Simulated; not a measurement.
# Al32SiAs31 at 2 levels of theory: results, times and hardware

The system is a supercell of composition Al32SiAs31. A run at the HSE06 level (64 atoms, 1×1×1 shifted k mesh) finished in 68 s, on one NVIDIA GB300 GPU and 8 threads of an Arm Neoverse V2. Every run below took under five minutes.

Cell: 64 atoms, edges of 11.348 Å, angles of 90°, 22.83 Å³ per atom. Single point with forces, populations and analysis of states, computed with an electronic-structure code. Settings: plane waves to 420 eV with PAW; a 1×1×1 shifted k mesh; spin-polarised; symmetry off. HSE06 took 68 s on one NVIDIA GB300 GPU and 8 threads of an Arm Neoverse V2. Result: largest force 0.313 eV/Å.

At one k point in this cell, the results of HSE06 may be off.

Starting cell: 64 atoms, edges of 11.348 Å, angles of 90°, 22.83 Å³ per atom. Its atoms' positions may differ from those above. Relaxation of the atoms, run with an electronic-structure code. Further output: populations. Settings: plane waves to 420 eV with PAW; a 1×1×1 shifted k mesh; spin-polarised; symmetry off. PBEsol took 9.0 s on one NVIDIA GB300 GPU and 8 threads of an Arm Neoverse V2. Result: gap 0.09 eV, net moment 1.00 μB.

The HSE06 run was launched with `dft run in.yaml --threads 8 --pin off --max-ram 118750MiB --runs-dir r --events-out ev --progress --plain --backend cuda --devices 0,`.

Times are wall-clock times, each measured once on a host shared with other jobs, which makes it rough. Other jobs may have used the GPU too. The times of the program are those of a development build of December 2026. With spin, its times can include a search for a lower state. Gaps lie between the cell's highest filled and lowest empty level on the k mesh. Results belong to these settings; their convergence is not shown here.
